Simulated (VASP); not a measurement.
# How long does r²SCAN take for Na2Ba2O3?

The system is a crystal of composition Na2Ba2O3. A run at the r²SCAN level (14 atoms, 3×4×4 k mesh) needed 30 min in VASP, with 1 MPI rank on an Intel Xeon 6975P-C (Granite Rapids).

Cell: 14 atoms, space group P2_1/c, edges of 8.134, 6.039 and 5.921 Å, angles of 90°, 107.4° and 90°, 19.82 Å³ per atom. Single points with forces, stress and field gradients, run with VASP 6.6.1. Settings: plane waves to 520 eV with PAW (Ba_sv, Na_pv, O); a 3×4×4 k mesh; no spin polarisation.
- PBE: 7.8 min with 1 MPI rank on an Intel Xeon Platinum 8375C (Ice Lake); gap 2.29 eV, pressure −0.1 GPa, largest force 0.062 eV/Å
- r²SCAN: 30 min with 1 MPI rank on an Intel Xeon 6975P-C (Granite Rapids); gap 2.83 eV, pressure −1.7 GPa, largest force 0.121 eV/Å

No cost ratio is given, since the runs differ in hardware and settings. The gap is 0.54 eV wider with r²SCAN than with PBE. The time of r²SCAN includes a first step with PBE, which took 6.2 min.

Each step of the r²SCAN run was launched with `mpirun -np 1 vasp_std > vasp.out`.

Times are wall-clock times, each measured once on a host shared with other jobs, which makes it rough. Gaps are read on the k mesh, which can miss the band edges. The results hold for the settings shown, and need not be converged.
